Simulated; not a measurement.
What r²SCANh and PBE0-DH cost for SiH4Se2

SiH4Se2 (SMILES [SeH][SiH2][SeH]) has 7 atoms, and is taken here as neutral and with spin multiplicity 3, which need not be its ground state. A run at the PBE0-DH/6-31G level (75 basis functions) needed 9.5 s, on 4 threads of an Arm Neoverse V2. Every run below took under five minutes.

Neighbour distances: Si–Se 2.27 Å, Se–H 1.47 Å, Si–H 1.48 Å. Single points with forces, run with an electronic-structure code. Settings: unrestricted; density fitting. Hardware for each run: 4 threads of an Arm Neoverse V2.

Method          Basis                       Energy (hartree)  Dipole (D)  Wall time  Notes
r²SCANh-D3(BJ)  cc-pVTZ-DK (176 functions)  −5152.10021       0.30        1.8 min
PBE0-DH         6-31G (75 functions)        −5093.13290       –           9.5 s      23 frozen orbitals

No ratio is drawn from the two times, since the runs differ in settings.

The PBE0-DH/6-31G run was launched with:
    dft run in.yaml --threads 4 --pin off --events-out ev --progress --plain --max-ram 10444MiB

Each time is the wall time of a single run on a shared host, where other jobs can slow it. The program was a development build of December 2026, and later builds may differ in speed. Unless noted, its times include a search for a lower state from other starts. The results hold for the settings shown, and need not be converged.
